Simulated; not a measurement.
# C4H4BFN2 at 4 levels of theory: results, times and hardware

C4H4BFN2 (SMILES Bc1cnc(F)nc1) has 12 atoms, and is taken here as neutral and with spin multiplicity 1. A run at the CCSD(T)/def2-SVP level (132 basis functions) finished in 39 s, on 2 threads of an Intel Xeon at 2.7 GHz. Every run below took under a minute.

Neighbour distances include: C–F 1.33 Å, C–N 1.33 to 1.34 Å, C–C 1.42 Å, B–C 1.54 Å. Single points, run with an electronic-structure code. Each run used 2 threads of an Intel Xeon at 2.7 GHz.
- PBE0 (def2-SVPD, 195 functions; also forces): 8.1 s; energy −388.30581 hartree, HOMO–LUMO gap 5.40 eV, dipole 2.43 D
- MP2 (def2-TZVPP, 304 functions; 8 frozen orbitals): 23 s; energy −388.29903 hartree, correlation energy −1.33924 hartree
- CCSD(T) (def2-SVP, 132 functions; 8 frozen orbitals): 39 s; energy −387.67309 hartree, correlation energy −1.16158 hartree

No ratio to PBE0/def2-SVPD is drawn for MP2/def2-TZVPP or CCSD(T)/def2-SVP, since the runs differ in settings.

Another geometry was used too. Neighbour distances include: C–F 1.32 Å, C–N 1.32 Å, C–C 1.40 Å, B–C 1.55 Å. Single point, computed with an electronic-structure code. Settings: def2-SVP (132 functions); no search from other starts. r²SCAN-D4 took 2.5 s on 2 threads of an Intel Xeon at 2.7 GHz. Result: energy −388.50788 hartree, HOMO–LUMO gap 3.36 eV.

The CCSD(T)/def2-SVP run was launched with `dft run input.yaml --threads 2 --pin off --max-ram 5220MiB --events-out events.jsonl --progress --plain --runs-dir runs`.

Each time is the wall time of a single run on a host shared with other jobs, which makes it rough. The program was a development build of December 2026, and later builds may differ in speed. Unless noted, its times include a search for a lower state from other starts. Results belong to these settings; their convergence is not shown here.
